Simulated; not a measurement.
# C4H8Cl: results and run times by method

C4H8Cl (SMILES CC[C](C)Cl) has 13 atoms, and is taken here as neutral and with spin multiplicity 2. A run at the CCSD(T)/def2-SVP level (114 basis functions) took 89 s, on 2 threads of an Intel Xeon at 2.5 GHz (Skylake/Cascade Lake).

Neighbour distances: C–Cl 1.75 Å, C–C 1.49 to 1.54 Å, C–H 1.10 to 1.11 Å. Single points, computed with an electronic-structure code. Settings: unrestricted. Each run used 2 threads of an Intel Xeon at 2.5 GHz (Skylake/Cascade Lake).
- PBE0 (def2-SVPD, 171 functions; also forces): 17 s; energy −616.80993 hartree, dipole 1.90 D
- MP2 (def2-TZVPP, 278 functions; 9 frozen orbitals): 28 s; energy −616.52572 hartree, correlation energy −0.85990 hartree
- CCSD(T) (def2-SVP, 114 functions; 9 frozen orbitals): 89 s; energy −616.10972 hartree, correlation energy −0.77207 hartree

No ratio to PBE0/def2-SVPD is drawn for MP2/def2-TZVPP or CCSD(T)/def2-SVP, since the runs differ in settings.

Another geometry was used too. Neighbour distances: C–Cl 1.71 Å, C–C 1.48 to 1.54 Å, C–H 1.09 to 1.10 Å. Single point, computed with an electronic-structure code. Settings: def2-SVP (114 functions); unrestricted; no search from other starts. r²SCAN-D4 took 5.1 s on 2 threads of an Intel Xeon at 2.5 GHz (Skylake/Cascade Lake). Result: energy −617.01016 hartree.

The CCSD(T)/def2-SVP run was launched with `dft run input.yaml --threads 2 --pin off --max-ram 4350MiB --events-out events.jsonl --progress --plain --runs-dir runs`.

Times are wall-clock times, each measured once on a shared host, where other jobs can slow it. The times of the program are those of a development build of December 2026. Unless noted, its times include a search for a lower state from other starts. Results belong to these settings; their convergence is not shown here.
